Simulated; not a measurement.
# How long does CCSD(T) take for C6H3BrF2?

C6H3BrF2 (SMILES C=C1C=C(F)C1=C(F)Br) has 12 atoms, and is taken here as neutral and with spin multiplicity 1. A run at the CCSD(T)/def2-SVP level (159 basis functions) needed 80 s, on 4 threads of an Arm Neoverse V2. Every run below took under five minutes.

Neighbour distances: C–Br 1.88 Å, C–F 1.31 to 1.33 Å, C–C 1.34 to 1.51 Å, C–H 1.09 Å. Single points, run with an electronic-structure code. Hardware for each run: 4 threads of an Arm Neoverse V2.

| Method | Basis | Energy (hartree) | Correlation energy (hartree) | Wall time | Notes |
| --- | --- | --- | --- | --- | --- |
| MP2 | def2-TZVPP (338 functions) | −3001.98463 | −1.69464 | 16 s | 17 frozen orbitals |
| CCSD(T) | def2-SVP (159 functions) | −3000.91632 | −1.44910 | 80 s | 17 frozen orbitals |

No ratio is drawn from the two times, since the runs differ in settings.

Another geometry was used too. Neighbour distances: C–Br 1.89 Å, C–F 1.32 to 1.33 Å, C–C 1.32 to 1.50 Å, C–H 1.07 to 1.08 Å. Single point, computed with an electronic-structure code. Settings: def2-SVP (159 functions); no search from other starts. r²SCAN-D4 took 2.7 s on 4 threads of an Arm Neoverse V2. Result: energy −3003.31104 hartree.

The CCSD(T)/def2-SVP run was launched with `dft run input.yaml --threads 4 --pin off --max-ram 7830MiB --events-out events.jsonl --progress --plain --runs-dir runs`.

Times are wall-clock times, each measured once on a shared host, where other jobs can slow it. The times of the program are those of a development build of December 2026. Unless noted, its times include a search for a lower state from other starts. Results belong to these settings; their convergence is not shown here.
